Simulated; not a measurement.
# The cost of calculations on Co2F4

Co2F4 has 6 atoms, and is taken here as neutral and with spin multiplicity 1. A run at the CCSD(T)/def2-SVP level (118 basis functions) finished in 92 s, on 4 threads of an Arm Neoverse V1, building on an earlier run. Every run below took under five minutes.

Neighbour distances: Co–Co 1.99 Å, Co–F 1.69 Å. Single points, computed with an electronic-structure code. Settings: no search from other starts; started from an earlier run. Each one ran with 4 threads of an Arm Neoverse V1.

| Method | Basis | Energy (hartree) | Correlation energy (hartree) | HOMO–LUMO gap (eV) | Dipole (D) | Wall time | Notes |
| --- | --- | --- | --- | --- | --- | --- | --- |
| PBE-D4 | def2-TZVP (214 functions) | −3164.33890 | – | – | 0.13 | 9.5 s | also forces |
| r²SCAN-D4 | def2-TZVP (214 functions) | −3164.93075 | – | 0.19 | – | 19 s |  |
| LC-ωPBE | def2-TZVP (214 functions) | −3164.41535 | – | 7.85 | – | 13 s |  |
| PBE0-D4 | def2-TZVP (214 functions) | −3164.17634 | – | 2.96 | – | 25 s |  |
| ωB97X-V | def2-TZVP (214 functions) | −3164.58007 | – | 8.05 | – | 49 s |  |
| CCSD(T) | def2-SVP (118 functions) | −3161.15392 | −1.62544 | – | – | 92 s | 14 frozen orbitals |

No ratio to PBE-D4/def2-TZVP is drawn for the higher levels, since the runs differ in settings.

The CCSD(T)/def2-SVP run was launched with `dft run in.yaml --threads 4 --pin off --events-out ev --progress --plain --max-ram 4787MiB`.

Times are wall-clock times, each measured once on a shared host, where other jobs can slow it. The program was a development build of December 2026, and later builds may differ in speed. Results belong to these settings; their convergence is not shown here.
